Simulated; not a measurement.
Rb2Te5: results and run times by method

The system is a crystal of composition Rb2Te5. A run at the HSE06 level (7 atoms, 2×2×4 k mesh) needed 2.0 min, on 4 threads of an Arm Neoverse V2. Every run below took under ten minutes.

Cell: 7 atoms, space group C2/m, edges of 7.472, 7.472 and 5.831 Å, angles of 110.6°, 110.6° and 76.8°, 40.44 Å³ per atom. Single points with forces, stress and bands on a path, run with an electronic-structure code. Settings: no spin polarisation. Hardware for each run: 4 threads of an Arm Neoverse V2.

Method  Basis        k mesh  Gap (eV)  Pressure (GPa)  Largest force (eV/Å)  Wall time  Notes
PBE     PAW, 420 eV  4×4×6   0.37      0.5             0.208                 14 s
r²SCAN  PAW, 500 eV  4×4×6   0.61      0.0             0.006                 20 s
HSE06   PAW, 420 eV  2×2×4   1.02      −0.3            0.238                 2.0 min    also fields on a grid
PBE0    PAW, 420 eV  2×2×4   1.66      −0.3            0.260                 2.0 min

No ratio to PBE is drawn for r²SCAN, HSE06 or PBE0, since the runs differ in settings.

Starting cell: 7 atoms, space group C2/m, edges of 7.478, 7.478 and 5.809 Å, angles of 110.8°, 110.8° and 76.6°, 40.24 Å³ per atom. Relaxations of cell and atoms, run with an electronic-structure code. Settings: a 6×6×8 k mesh; no spin polarisation.

Method  Basis        Relaxed volume (Å³/atom)  Gap (eV)  Wall time  Hardware                                              Notes
PBE     PAW, 420 eV  41.15                     0.27      6.4 min    1 thread, Intel Xeon 6975P-C (Granite Rapids)         also fields on a grid
r²SCAN  PAW, 500 eV  40.25                     0.58      2.0 min    4 threads, Intel Xeon Platinum 8259CL (Cascade Lake)

No cost ratio is given, since the runs differ in hardware and settings.

The HSE06 run was launched with:
    dft run input.yaml --threads 4 --pin off --max-ram 5529MiB --backend cpu --events-out ev --progress --plain --runs-dir out

Times are wall-clock times, each measured once on a host shared with other jobs, which makes it rough. The program was a development build of December 2026, and later builds may differ in speed. Gaps are read on the k mesh, which can miss the band edges. The results hold for the settings shown, and need not be converged.
